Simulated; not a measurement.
# The cost of calculations on W24S48O

The system is a supercell of composition W24S48O with a charge of −2 per cell. A run at the HSE06 level (73 atoms, 1×1×1 shifted k mesh) finished in 23 s, on one NVIDIA H100 GPU and 4 threads of an AMD EPYC 7R13 (Zen 3), building on an earlier run.

Cell: 73 atoms, edges of 10.833, 10.833 and 12.165 Å, angles of 90°, 90° and 120°, 16.93 Å³ per atom. Single points with forces, computed with an electronic-structure code. Settings: no spin polarisation. Hardware for each run: one NVIDIA H100 GPU and 4 threads of an AMD EPYC 7R13 (Zen 3).
- PBE (plane waves to 420 eV with PAW (an earlier set); 2×2×2 shifted mesh; started from an earlier run; also populations and analysis of states): 10 s; gap 0.78 eV, largest force 0.059 eV/Å
- r²SCAN (plane waves to 500 eV with PAW (an earlier set); 2×2×2 shifted mesh): 5.6 s; gap 0.90 eV, largest force 0.279 eV/Å
- HSE06 (plane waves to 420 eV with PAW (an earlier set); 1×1×1 shifted mesh; started from an earlier run; also populations and analysis of states): 23 s; gap 1.79 eV, largest force 0.515 eV/Å

No ratio to PBE is drawn for r²SCAN or HSE06, since the runs differ in settings.

Times are wall-clock times, each measured once on a host shared with other jobs, which makes it rough. Other jobs may have used the GPU too. The program was a development build of December 2026, and later builds may differ in speed. Gaps lie between the cell's highest filled and lowest empty level on the k mesh. Results belong to these settings; their convergence is not shown here.
